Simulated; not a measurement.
# What PBE and PBE0 cost for C8H20Cl2N2Ti

C8H20Cl2N2Ti has 33 atoms, and is taken here with a charge of −1 and with spin multiplicity 2. A run at the PBE0-D4/def2-SVP level (307 basis functions) took 67 s, on 4 threads of an Arm Neoverse V2. Every run below took under five minutes.

Neighbour distances include: Ti–Cl 2.24 to 2.26 Å, Ti–N 1.85 to 1.86 Å, Ti–C 2.73 to 2.75 Å, C–N 1.45 to 1.46 Å. Single points, computed with an electronic-structure code. Settings: def2-SVP (307 functions); unrestricted; no search from other starts. Hardware for each run: 4 threads of an Arm Neoverse V2.

| Method | Energy (hartree) | Wall time | Notes |
| --- | --- | --- | --- |
| PBE-D4 | −2194.64914 | 25 s | started from an earlier run |
| PBE0-D4 | −2194.81862 | 67 s |  |

No ratio is drawn from the two times, since the runs differ in settings. The highest filled level lies above zero in at least one run, where the extra charge is then held only by the finite basis.

The PBE0-D4 run was launched with `dft run in.yaml --threads 4 --pin off --events-out ev --progress --plain --max-ram 6963MiB`.

Each time is the wall time of a single run on a shared host, where other jobs can slow it. The times of the program are those of a development build of December 2026. The results hold for the settings shown, and need not be converged.
